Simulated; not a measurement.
# The cost of calculations on Zn16Se15S

The system is a supercell of composition Zn16Se15S. A run at the HSE06 level (32 atoms, 1×1×1 shifted k mesh) finished in 3.6 min, on 8 threads of an Arm Neoverse N1, building on an earlier run. Every run below took under five minutes.

Cell: 32 atoms, edges of 9.812 Å, angles of 109.5°, 22.72 Å³ per atom. Single points with forces, computed with an electronic-structure code. Settings: a 1×1×1 shifted k mesh; no spin polarisation. Hardware for each run: 8 threads of an Arm Neoverse N1.
- LDA (plane waves to 420 eV with PAW (an earlier set)): 14 s; gap 2.94 eV, largest force 0.020 eV/Å
- PBE (plane waves to 550 eV with PAW (an earlier set)): 22 s; gap 3.13 eV, largest force 0.019 eV/Å
- r²SCAN (plane waves to 500 eV with PAW (an earlier set)): 22 s; gap 3.65 eV, largest force 0.012 eV/Å
- HSE06 (plane waves to 420 eV with PAW (an earlier set); started from an earlier run; also populations and analysis of states): 3.6 min; largest force 0.010 eV/Å

No ratio to PBE is drawn for r²SCAN or HSE06, since the runs differ in settings. At one k point in this cell, the results of HSE06 may be off.

The HSE06 run was launched with `dft run input.yaml --threads 8 --pin off --max-ram 19783MiB --backend cpu --events-out ev --progress --plain --runs-dir out`.

Each time is the wall time of a single run on a host shared with other jobs, which makes it rough. The times of the program are those of a development build of December 2026. Gaps lie between the cell's highest filled and lowest empty level on the k mesh. The 1×1×1 mesh is coarse, and a denser one would cost more. The results hold for the settings shown, and need not be converged.
